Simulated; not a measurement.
# The cost of calculations on C3H6BFS

C3H6BFS has 12 atoms, and is taken here as neutral and with spin multiplicity 1. A run at the CCSD(T)/def2-TZVPP level (281 basis functions) finished in 62 s, on 4 threads of an Intel Xeon 6975P-C (Granite Rapids). Every run below took under five minutes.

Neighbour distances include: C–S 1.73 Å, B–S 1.94 Å, C–F 1.38 Å, C–C 1.37 to 1.50 Å. Single points, computed with an electronic-structure code. Hardware for each run: 4 threads of an Intel Xeon 6975P-C (Granite Rapids).

| Method | Basis | Energy (hartree) | Correlation energy (hartree) | HOMO–LUMO gap (eV) | Dipole (D) | Wall time | Notes |
| --- | --- | --- | --- | --- | --- | --- | --- |
| LDA | def2-TZVPP (281 functions) | −637.50293 | – | 3.35 | – | 1.0 s |  |
| BLYP-D4 | def2-TZVPP (281 functions) | −640.81846 | – | 3.41 | – | 1.4 s |  |
| B97M-V | def2-TZVPP (281 functions) | −640.76465 | – | 3.95 | – | 4.9 s |  |
| r²SCAN-D4 | def2-TZVPP (281 functions) | −640.73170 | – | 3.83 | 1.40 | 2.8 s | also forces |
| HF | x2c-TZVPPall (281 functions) | −640.02515 | – | – | – | 1.2 s |  |
| HSE06-D4 | def2-TZVPP (281 functions) | −640.46067 | – | 4.79 | – | 2.3 s |  |
| PBE0-D4 | def2-TZVPP (281 functions) | −640.48157 | – | 5.57 | – | 2.2 s |  |
| ωB97X-V | def2-TZVPP (281 functions) | −640.75267 | – | 10.09 | – | 4.6 s |  |
| B2PLYP | def2-TZVPP (281 functions) | −640.56635 | – | – | – | 4.1 s | 10 frozen orbitals |
| MP2 | def2-QZVPP (535 functions) | −639.94307 | −1.11559 | – | – | 19 s | 10 frozen orbitals |
| RPA@PBE | def2-TZVPP (281 functions) | −640.41912 | −1.67914 | – | – | 4.0 s | 10 frozen orbitals |
| CCSD(T) | def2-TZVPP (281 functions) | −639.93224 | −1.12655 | – | – | 62 s | 10 frozen orbitals |

On like hardware and at like settings, B2PLYP/def2-TZVPP took about 4.1 times as long as LDA/def2-TZVPP, RPA@PBE/def2-TZVPP about 4.0 times and CCSD(T)/def2-TZVPP about 62 times. No ratio to LDA/def2-TZVPP is drawn for r²SCAN-D4/def2-TZVPP or MP2/def2-QZVPP, since the runs differ in settings.

The CCSD(T)/def2-TZVPP run was launched with `dft run in.yaml --threads 4 --pin off --events-out ev --progress --plain --max-ram 10444MiB`.

Each time is the wall time of a single run on a shared host, where other jobs can slow it. The times of the program are those of a development build of December 2026. Unless noted, its times include a search for a lower state from other starts. The results hold for the settings shown, and need not be converged.
